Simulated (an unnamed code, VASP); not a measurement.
# Hf2Pd at 2 levels of theory: results, times and hardware

The system is a crystal of composition Hf2Pd. A relaxation of cell and atoms at the r²SCAN level (3 atoms, 8×8×8 k mesh) needed 2.0 min in the unnamed code, on 1 thread of an Arm Neoverse V1.

Starting cell: 3 atoms, space group I4/mmm, edges of 5.989 Å, angles of 148.5°, 148.5° and 45.1°, 19.48 Å³ per atom. Relaxation of cell and atoms, run with the unnamed code. Settings: plane waves to 500 eV with PAW; an 8×8×8 k mesh; no spin polarisation. r²SCAN took 2.0 min on 1 thread of an Arm Neoverse V1. Result: relaxed volume 19.25 Å³/atom, no gap.

Starting cell: 3 atoms, space group I4/mmm, edges of 3.184, 3.184 and 6.146 Å, angles of 75°, 75° and 90°, 19.32 Å³ per atom. Relaxation of cell and atoms, run with VASP 6.6.1. Further output: populations. Settings: plane waves to 500 eV with PAW (Hf_pv, Pd); a 6×6×6 k mesh; noncollinear spin; PBE+SOC. Result: relaxed volume 19.52 Å³/atom.

A busy host probably lengthened the run of PBE+SOC.

The r²SCAN run was launched with `dft run input.yaml --threads 1 --pin off --max-ram 2560MiB --backend cpu --events-out ev --progress --plain --runs-dir out`.

Each time is the wall time of a single run on a shared host, where other jobs can slow it. The unnamed code was a development build of December 2026, and later builds may differ in speed. The results hold for the settings shown, and need not be converged.
